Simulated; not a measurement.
# Timings for MgGa96N96: PBE, HSE06 and more

The system is a supercell of composition MgGa96N96 with a charge of +2 per cell. A run at the HSE06 level (193 atoms, 1×1×1 shifted k mesh) took 3.8 min, on one NVIDIA GB200 GPU and 8 threads of an Arm Neoverse V2. Every run below took under ten minutes.

Cell: 193 atoms, edges of 12.731, 16.538 and 10.371 Å, angles of 90°, 11.31 Å³ per atom. Single points with forces, populations and analysis of states, computed with an electronic-structure code. Settings: a 1×1×1 shifted k mesh; no spin polarisation; symmetry off.
- LDA (plane waves to 420 eV with PAW): 14 s on one NVIDIA H100 GPU and 4 threads of an AMD EPYC 7R13 (Zen 3); gap 2.67 eV, largest force 0.117 eV/Å
- PBE (plane waves to 420 eV with PAW): 14 s on one NVIDIA H100 GPU and 4 threads of an AMD EPYC 7R13 (Zen 3); gap 2.67 eV, largest force 0.053 eV/Å
- r²SCAN (plane waves to 500 eV with PAW): 20 s on one NVIDIA H100 GPU and 4 threads of an AMD EPYC 7R13 (Zen 3); gap 3.08 eV, largest force 0.089 eV/Å
- HSE06 (plane waves to 420 eV with PAW): 3.8 min on one NVIDIA GB200 GPU and 8 threads of an Arm Neoverse V2; gap 3.91 eV, largest force 0.132 eV/Å
- PBE0 (plane waves to 420 eV with PAW): 7.3 min on one NVIDIA H100 GPU and 4 threads of an AMD EPYC 7R13 (Zen 3); gap 4.63 eV, largest force 0.136 eV/Å

No ratio to PBE is drawn for r²SCAN, HSE06 or PBE0, because of different hardware or settings or a GPU on a shared host. From PBE to HSE06 the gap goes from 2.67 to 3.91 eV.

The HSE06 run was launched with `dft run in.yaml --threads 8 --pin off --max-ram 118750MiB --runs-dir r --events-out ev --progress --plain --backend cuda --devices 0, --max-vram 170GiB`.

Each time is the wall time of a single run on a shared host, where other jobs can slow it. Other jobs may have used the GPU too. The program was a development build of December 2026, and later builds may differ in speed. Gaps lie between the cell's highest filled and lowest empty level on the k mesh. Results belong to these settings; their convergence is not shown here.
